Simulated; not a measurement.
# The cost of calculations on CrS2Cl2

CrS2Cl2 has 5 atoms, and is taken here as neutral and with spin multiplicity 3, which need not be its ground state. A run at the PBE0-D4/def2-TZVP level (193 basis functions) needed 25 s, on 4 threads of an Arm Neoverse V1. Every run below took under a minute.

Neighbour distances: Cr–Cl 2.11 Å, Cr–S 1.97 Å. Single points, run with an electronic-structure code. Settings: def2-TZVP (193 functions); unrestricted; no search from other starts. Each one ran with 4 threads of an Arm Neoverse V1.
- PBE-D4 (started from an earlier run): 6.0 s; energy −2760.51904 hartree
- r²SCAN-D4 (started from an earlier run): 16 s; energy −2761.29601 hartree
- PBE0-D4: 25 s; energy −2760.59387 hartree

No ratio to PBE-D4 is drawn for r²SCAN-D4 or PBE0-D4, because of different settings or a start from an earlier run.

The PBE0-D4 run was launched with `dft run in.yaml --threads 4 --pin off --events-out ev --progress --plain --max-ram 3916MiB`.

Times are wall-clock times, each measured once on a host shared with other jobs, which makes it rough. The program was a development build of December 2026, and later builds may differ in speed. The results hold for the settings shown, and need not be converged.
